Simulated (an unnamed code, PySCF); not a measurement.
# How long does CCSD(T) take for C4H9N?

C4H9N (SMILES C1CCNC1) has 14 atoms, and is taken here as neutral and with spin multiplicity 1. A run at the CCSD(T)/def2-TZVPP level (281 basis functions) needed 5.0 min in the unnamed code, on 4 threads of an AMD EPYC 7R43 (Zen 3). Every run below took under ten minutes.

Neighbour distances: C–N 1.46 Å, C–C 1.54 Å, N–H 1.01 Å, C–H 1.09 to 1.10 Å. Single points, computed with the unnamed code. Each one ran with 4 threads of an AMD EPYC 7R43 (Zen 3).

| Method | Basis | Energy (hartree) | Correlation energy (hartree) | HOMO–LUMO gap (eV) | Dipole (D) | Wall time | Notes |
| --- | --- | --- | --- | --- | --- | --- | --- |
| BLYP-D4 | def2-TZVPP (281 functions) | −212.56958 | – | 5.17 | – | 3.1 s |  |
| revPBE-D4 | def2-TZVPP (281 functions) | −212.63118 | – | 5.32 | – | 2.9 s |  |
| B97M-V | def2-TZVPP (281 functions) | −212.65771 | – | 5.93 | – | 11 s |  |
| r²SCAN-D4 | def2-TZVPP (281 functions) | −212.53402 | – | 6.27 | 1.22 | 6.0 s | also forces |
| HSE06-D4 | def2-TZVPP (281 functions) | −212.40262 | – | 6.77 | – | 6.0 s |  |
| LC-ωPBE | def2-TZVPP (281 functions) | −212.53752 | – | 12.41 | – | 3.8 s |  |
| PBE0-D4 | def2-TZVPP (281 functions) | −212.41608 | – | 7.54 | – | 4.9 s |  |
| PBE-QIDH | def2-TZVPP (281 functions) | −212.37996 | – | – | – | 11 s | 5 frozen orbitals |
| MP2 | def2-QZVPP (555 functions) | −212.19273 | −0.95652 | – | – | 46 s | 5 frozen orbitals |
| RPA@PBE | def2-TZVPP (281 functions) | −212.66112 | −1.48163 | – | – | 11 s | 5 frozen orbitals |
| CCSD(T) | def2-TZVPP (281 functions) | −212.20868 | −0.98242 | – | – | 5.0 min | 5 frozen orbitals |

On like hardware and at like settings, PBE-QIDH/def2-TZVPP took about 3.4 times as long as BLYP-D4/def2-TZVPP, RPA@PBE/def2-TZVPP about 3.4 times and CCSD(T)/def2-TZVPP about 97 times. No ratio to BLYP-D4/def2-TZVPP is drawn for r²SCAN-D4/def2-TZVPP or MP2/def2-QZVPP, since the runs differ in settings.

Another geometry was used too. Neighbour distances: C–N 1.45 Å, C–C 1.54 to 1.55 Å, N–H 1.02 Å, C–H 1.10 Å. NMR calculations, computed with PySCF 2.14.0 (with in-house routines). Settings: pcSseg-1 (130 functions); density fitting. Each run used 1 thread of an Arm Neoverse V1.

| Method | Mean C shielding (ppm) | Mean H shielding (ppm) | HOMO–LUMO gap (eV) |
| --- | --- | --- | --- |
| PBE | 139.3 | 29.30 | 5.41 |
| B3LYP | 139.0 | 29.55 | 7.14 |

The CCSD(T)/def2-TZVPP run was launched with `dft run in.yaml --threads 4 --pin off --events-out ev --progress --plain --max-ram 10444MiB`.

Each time is the wall time of a single run on a host shared with other jobs, which makes it rough. The unnamed code was a development build of December 2026, and later builds may differ in speed. Unless noted, its times include a search for a lower state from other starts. The results hold for the settings shown, and need not be converged.
